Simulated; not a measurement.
# The cost of calculations on Ni2H4

Ni2H4 has 6 atoms, and is taken here as neutral and with spin multiplicity 1. A run at the CCSD(T)/def2-TZVPD level (132 basis functions) finished in 49 s, on 4 threads of an Arm Neoverse V2, building on an earlier run. Every run below took under a minute.

Neighbour distances: Ni–Ni 2.36 Å, Ni–H 1.55 to 1.66 Å. Single points, run with an electronic-structure code. Settings: def2-TZVPD (132 functions); no search from other starts; started from an earlier run. Each one ran with 4 threads of an Arm Neoverse V2.
- PBE-D4: 1.1 s; energy −3018.53209 hartree, HOMO–LUMO gap 0.07 eV
- r²SCAN-D4: 2.5 s; energy −3018.95534 hartree, HOMO–LUMO gap 0.36 eV
- PBE0-D4: 1.6 s; energy −3018.46211 hartree, HOMO–LUMO gap 3.18 eV
- CCSD(T) (10 frozen orbitals): 49 s; energy −3017.08544 hartree, correlation energy −1.29963 hartree

No ratio to PBE-D4 is drawn for r²SCAN-D4, PBE0-D4 or CCSD(T), because of a start from an earlier run. The T1 diagnostic reaches 0.085, so coupled cluster is less dependable here than usual.

The CCSD(T) run was launched with `dft run in.yaml --threads 4 --pin off --events-out ev --progress --plain --max-ram 3916MiB`.

Times are wall-clock times, each measured once on a shared host, where other jobs can slow it. The times of the program are those of a development build of December 2026. The results hold for the settings shown, and need not be converged.
